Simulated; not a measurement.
The cost of calculations on Si2H4Se2

Si2H4Se2 has 8 atoms, and is taken here with a charge of +1 and with spin multiplicity 2. A run at the PBE0-D4/def2-TZVP level (194 basis functions) needed 15 s, on 4 threads of an Arm Neoverse N1, building on an earlier run. Every run below took under a minute.

Neighbour distances: Si–Se 2.29 Å, Si–H 1.49 Å. Single points, run with an electronic-structure code. Settings: def2-TZVP (194 functions); unrestricted; no search from other starts; started from an earlier run. Each one ran with 4 threads of an Arm Neoverse N1.

Method     Energy (hartree)  Wall time
PBE-D4     −5383.28861       7.0 s
r²SCAN-D4  −5384.22425       18 s
PBE0-D4    −5383.48898       15 s

No ratio to PBE-D4 is drawn for r²SCAN-D4 or PBE0-D4, because of a start from an earlier run.

The PBE0-D4 run was launched with:
    dft run in.yaml --threads 4 --pin off --events-out ev --progress --plain --max-ram 3916MiB

Times are wall-clock times, each measured once on a shared host, where other jobs can slow it. The times of the program are those of a development build of December 2026. The results hold for the settings shown, and need not be converged.
